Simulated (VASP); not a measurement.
# YSc at 3 levels of theory: results, times and hardware

The system is a crystal of composition YSc. A run at the HSE06 level (2 atoms, 4×4×4 k mesh) finished in 7.6 min in VASP, with 1 MPI rank on an AMD EPYC (Zen 3).

Cell: 2 atoms, space group F-43m, edges of 4.008 Å, angles of 60°, 22.76 Å³ per atom. Single points, run with VASP 6.6.1. Settings: no spin polarisation.
- PBE (plane waves to 520 eV with PAW (Sc_sv, Y_sv); 6×6×6 mesh): 31 s with 1 MPI rank on an Intel Xeon Platinum 8559C (Emerald Rapids); no gap, pressure 12.1 GPa
- HSE06 (plane waves to 400 eV with PAW (Sc_sv, Y_sv); 4×4×4 mesh): 7.6 min with 1 MPI rank on an AMD EPYC (Zen 3); no gap, pressure 7.8 GPa
- PBE0 (plane waves to 520 eV with PAW (Sc_sv, Y_sv); 4×4×4 mesh): 15 min with 1 MPI rank on an Intel Xeon Platinum 8375C (Ice Lake); no gap, pressure 7.7 GPa

No ratio to PBE is drawn for HSE06 or PBE0, since the runs differ in hardware and settings. The times of HSE06 and PBE0 include a first step with PBE, which took 9.4 s and 12 s.

Each step of the HSE06 run was launched with `mpirun -np 1 vasp_std > vasp.out`.

Each time is the wall time of a single run on a host shared with other jobs, which makes it rough. The 4×4×4 mesh is coarse, and a denser one would cost more. The results hold for the settings shown, and need not be converged.
